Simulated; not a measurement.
# C2H5ClSn at 2 levels of theory: results, times and hardware

C2H5ClSn has 9 atoms, and is taken here as neutral and with spin multiplicity 1. A run at the r²SCAN-D4/def2-SVP level (97 basis functions) finished in 1.5 s, on 2 threads of an Arm Neoverse V2. Every run below took under ten seconds.

Neighbour distances: Sn–Cl 2.36 Å, C–C 1.33 Å, Sn–H 1.89 Å, C–H 1.08 Å. No bond of normal length joins C2H4 and SnHCl, which come within 2.86 Å. Single points, computed with an electronic-structure code. Each run used 2 threads of an Arm Neoverse V2.

| Method | Basis | Energy (hartree) | Wall time | Notes |
| --- | --- | --- | --- | --- |
| r²SCAN-D4 | def2-SVP (97 functions) | −753.51777 | 1.5 s | no search from other starts; core potential |
| HF | STO-3G (51 functions) | −6495.55759 | 0.34 s |  |

No cost ratio is given, since the runs differ in settings.

The r²SCAN-D4/def2-SVP run was launched with `dft run input.yaml --threads 2 --pin off --max-ram 4350MiB --events-out events.jsonl --progress --plain --runs-dir runs`.

Each time is the wall time of a single run on a shared host, where other jobs can slow it. The program was a development build of December 2026, and later builds may differ in speed. Unless noted, its times include a search for a lower state from other starts. Results belong to these settings; their convergence is not shown here.
